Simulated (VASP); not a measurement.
# What PBEsol and HSE06 cost for MgZn15O16

The system is a periodic cell of composition MgZn15O16. A run at the HSE06 level (64 atoms, 1×1×1 k mesh) needed 21 min in VASP, on one NVIDIA H100 GPU and 4 MPI ranks on an AMD EPYC 7R13 (Zen 3).

Cell: 64 atoms, space group Cmmm, edges of 8.524 Å, angles of 90°, 9.68 Å³ per atom. Single points with forces and stress, run with VASP 6.6.1. Settings: plane waves to 520 eV with PAW (Mg, O, Zn); no spin polarisation.
- PBEsol (1×1×1 shifted mesh; symmetry off): 77 min with 1 MPI rank on an Intel Xeon Platinum 8259CL (Cascade Lake); gap 2.39 eV, pressure 1.1 GPa, largest force 0.095 eV/Å
- HSE06 (1×1×1 mesh; PRECFOCK = Fast): 21 min on one NVIDIA H100 GPU and 4 MPI ranks on an AMD EPYC 7R13 (Zen 3); gap 2.85 eV, pressure 2.5 GPa, largest force 0.182 eV/Å

No ratio is drawn from the two times, since the runs differ in hardware and settings. The time of HSE06 includes a first step with PBE, which took 4.5 min. A busy host probably lengthened the run of HSE06.

Each step of the HSE06 run was launched with `mpirun -np 4 vasp_gam > vasp.out`.

Each time is the wall time of a single run on a shared host, where other jobs can slow it. Other jobs may have used the GPU too. Gaps are read on the k mesh, which can miss the band edges. The 1×1×1 mesh is coarse, and a denser one would cost more. The results hold for the settings shown, and need not be converged.
